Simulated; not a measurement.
C2HFO at 2 levels of theory: results, times and hardware

C2HFO (SMILES FC1[C]O1) has 5 atoms, and is taken here as neutral and with spin multiplicity 1. A run at the r²SCAN-D4/def2-SVP level (61 basis functions) finished in 2.6 s, on 1 thread of an Intel Xeon at 2.5 GHz (Skylake/Cascade Lake). Every run below took under ten seconds.

Neighbour distances: C–F 1.35 Å, C–O 1.28 to 1.41 Å, C–C 1.47 Å, C–H 1.08 Å. Single points, computed with an electronic-structure code. Hardware for each run: 1 thread of an Intel Xeon at 2.5 GHz (Skylake/Cascade Lake).

Method     Basis                    Energy (hartree)  Wall time  Notes
r²SCAN-D4  def2-SVP (61 functions)  −251.41612        2.6 s      no search from other starts
HF         STO-3G (21 functions)    −247.12399        0.57 s

No cost ratio is given, since the runs differ in settings.

The r²SCAN-D4/def2-SVP run was launched with:
    dft run input.yaml --threads 1 --pin off --max-ram 2610MiB --events-out events.jsonl --progress --plain --runs-dir runs

Each time is the wall time of a single run on a shared host, where other jobs can slow it. The times of the program are those of a development build of December 2026. Unless noted, its times include a search for a lower state from other starts. Results belong to these settings; their convergence is not shown here.
